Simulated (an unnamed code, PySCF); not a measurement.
# What r²SCAN and CCSD(T) cost for C4H8BFSi

C4H8BFSi (SMILES CC1=CC1[SiH2]BF) has 15 atoms, and is taken here as neutral and with spin multiplicity 1. A run at the CCSD(T)/def2-SVP level (142 basis functions) needed 22 s in the unnamed code, on 4 threads of an Arm Neoverse V2.

Neighbour distances include: Si–C 1.89 Å, B–Si 2.03 Å, B–F 1.32 Å, C–C 1.30 to 1.51 Å. Single points, computed with the unnamed code. Each one ran with 4 threads of an Arm Neoverse V2.

| Method | Basis | Energy (hartree) | Correlation energy (hartree) | Wall time | Notes |
| --- | --- | --- | --- | --- | --- |
| MP2 | def2-TZVPP (340 functions) | −570.36419 | −1.11701 | 7.8 s | 11 frozen orbitals |
| CCSD(T) | def2-SVP (142 functions) | −569.82188 | −0.99901 | 22 s | 11 frozen orbitals |

No cost ratio is given, since the runs differ in settings.

Another geometry was used too. Neighbour distances include: Si–C 1.90 Å, B–Si 1.97 Å, B–F 1.32 Å, C–C 1.30 to 1.52 Å. NMR calculation with field gradients and fields on a grid, run with PySCF 2.14.0 (with in-house routines). Settings: pcSseg-1 (166 functions); density fitting; PBE0. Result: mean C shielding 121.7 ppm, mean H shielding 28.18 ppm, HOMO–LUMO gap 5.02 eV.

Neighbour distances include: Si–C 1.90 Å, B–Si 1.97 Å, B–F 1.32 Å, C–C 1.30 to 1.52 Å. Single point, run with the unnamed code. Settings: def2-SVP (142 functions); no search from other starts. r²SCAN-D4 took 1.6 s on 4 threads of an Arm Neoverse V2. Result: energy −570.87486 hartree.

The CCSD(T)/def2-SVP run was launched with `dft run input.yaml --threads 4 --pin off --max-ram 7830MiB --events-out events.jsonl --progress --plain --runs-dir runs`.

Times are wall-clock times, each measured once on a shared host, where other jobs can slow it. The unnamed code was a development build of December 2026, and later builds may differ in speed. Unless noted, its times include a search for a lower state from other starts. Results belong to these settings; their convergence is not shown here.
